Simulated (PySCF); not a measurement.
# The cost of calculations on C12H14O

C12H14O (SMILES O=C1CCCC1Cc1ccccc1) has 27 atoms, and is taken here as neutral and with spin multiplicity 1. An NMR calculation at the B3LYP/pcSseg-1 level (291 basis functions) needed 5.1 min in PySCF, on 1 thread of an Intel Xeon Platinum 8259CL (Cascade Lake).

Neighbour distances: C–O 1.20 Å, C–C 1.38 to 1.54 Å, C–H 1.08 to 1.10 Å. NMR calculations, run with PySCF 2.14.0 (with in-house routines). Settings: pcSseg-1 (291 functions); density fitting. Hardware for each run: 1 thread of an Intel Xeon Platinum 8259CL (Cascade Lake).

| Method | Mean C shielding (ppm) | Mean H shielding (ppm) | HOMO–LUMO gap (eV) | Wall time |
| --- | --- | --- | --- | --- |
| PBE | 80.4 | 27.60 | 3.77 | 11 min |
| B3LYP | 78.3 | 27.85 | 5.87 | 5.1 min |
| PBE0 | 84.3 | 27.68 | 6.34 | 5.1 min |

No ratio to PBE is drawn for B3LYP or PBE0, because of possibly different loads on the hosts. A busy host probably lengthened the runs of PBE, B3LYP and PBE0.

Times are wall-clock times, each measured once on a host shared with other jobs, which makes it rough. Results belong to these settings; their convergence is not shown here.
